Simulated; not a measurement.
# What r²SCAN and CCSD(T) cost for C4H6BrNO

C4H6BrNO (SMILES C=C(Br)NC(C)=O) has 13 atoms, and is taken here as neutral and with spin multiplicity 1. A run at the CCSD(T)/def2-SVP level (146 basis functions) needed 40 s, on 4 threads of an Arm Neoverse V2.

Neighbour distances include: C–Br 1.92 Å, C–O 1.21 Å, C–N 1.39 to 1.40 Å, C–C 1.34 to 1.52 Å. Single points, computed with an electronic-structure code. Each run used 4 threads of an Arm Neoverse V2.
- MP2 (def2-TZVPP, 318 functions; 15 frozen orbitals): 8.7 s; energy −2858.15789 hartree, correlation energy −1.36233 hartree
- CCSD(T) (def2-SVP, 146 functions; 15 frozen orbitals): 40 s; energy −2857.34673 hartree, correlation energy −1.19292 hartree

No ratio is drawn from the two times, since the runs differ in settings.

Another geometry was used too. Neighbour distances include: C–Br 1.92 Å, C–O 1.21 Å, C–N 1.37 to 1.39 Å, C–C 1.32 to 1.51 Å. Single point, computed with an electronic-structure code. Settings: def2-SVP (146 functions); no search from other starts. r²SCAN-D4 took 2.0 s on 4 threads of an Arm Neoverse V2. Result: energy −2859.47439 hartree.

The CCSD(T)/def2-SVP run was launched with `dft run input.yaml --threads 4 --pin off --max-ram 7830MiB --events-out events.jsonl --progress --plain --runs-dir runs`.

Each time is the wall time of a single run on a shared host, where other jobs can slow it. The program was a development build of December 2026, and later builds may differ in speed. Unless noted, its times include a search for a lower state from other starts. Results belong to these settings; their convergence is not shown here.
